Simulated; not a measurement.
# AlH2TeOF at 2 levels of theory: results, times and hardware

AlH2TeOF has 6 atoms, and is taken here with a charge of +1 and with spin multiplicity 2. A run at the HSE06-D4/def2-SVPD level (121 basis functions) took 4.6 s, on 2 threads of an Arm Neoverse V1. Every run below took under a minute.

Neighbour distances include: Al–Te 2.51 Å, Al–F 1.64 Å, Al–O 1.68 Å, Te–H 1.66 Å. Single points, run with an electronic-structure code. Settings: core potential. Hardware for each run: 2 threads of an Arm Neoverse V1.

| Method | Basis | Energy (hartree) | Wall time | Notes |
| --- | --- | --- | --- | --- |
| CAM-B3LYP-D3(BJ) | def2-TZVP (161 functions) | −686.60807 | 24 s | restricted open-shell |
| HSE06-D4 | def2-SVPD (121 functions) | −686.05725 | 4.6 s | unrestricted |

No ratio is drawn from the two times, since the runs differ in settings.

The HSE06-D4/def2-SVPD run was launched with `dft run in.yaml --threads 2 --pin off --events-out ev --progress --plain --max-ram 4352MiB`.

Each time is the wall time of a single run on a host shared with other jobs, which makes it rough. The program was a development build of December 2026, and later builds may differ in speed. Unless noted, its times include a search for a lower state from other starts. The results hold for the settings shown, and need not be converged.
